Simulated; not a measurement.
# CH3BSSe: results and run times by method

CH3BSSe (SMILES B[SeH].[C-]#[S+]) has 7 atoms, and is taken here as neutral and with spin multiplicity 1. A run at the RPA@PBE/def2-TZVP level (165 basis functions) finished in 11 s, on 1 thread of an Intel Xeon at 2.7 GHz. Every run below took under a minute.

Neighbour distances: B–Se 1.87 Å, C–S 1.52 Å, Se–H 1.45 Å, B–H 1.17 Å. No bond of normal length joins BH3Se and CS, which come within 3.97 Å. Single points, run with an electronic-structure code. Settings: def2-TZVP (165 functions). Each run used 1 thread of an Intel Xeon at 2.7 GHz.

| Method | Energy (hartree) | Correlation energy (hartree) | Wall time | Notes |
| --- | --- | --- | --- | --- |
| BLYP-D4 | −2864.47747 | – | 4.8 s |  |
| PBE-D4 | −2863.82754 | – | 2.5 s |  |
| HF | −2861.63663 | – | 4.8 s |  |
| HSE06-D3(BJ)-ATM | −2863.93263 | – | 6.3 s |  |
| PBE0 | −2863.93731 | – | 5.1 s |  |
| ωB97X | −2864.46204 | – | 14 s |  |
| RPA@PBE | −2862.70445 | −1.11981 | 11 s | 16 frozen orbitals |

With matching settings and hardware, PBE0 took about 2.0 times as long as PBE-D4, and RPA@PBE about 4.5 times.

The RPA@PBE run was launched with `dft run input.yaml --threads 1 --pin off --max-ram 2610MiB --events-out events.jsonl --progress --plain --runs-dir runs`.

Times are wall-clock times, each measured once on a shared host, where other jobs can slow it. The times of the program are those of a development build of December 2026. Unless noted, its times include a search for a lower state from other starts. The results hold for the settings shown, and need not be converged.
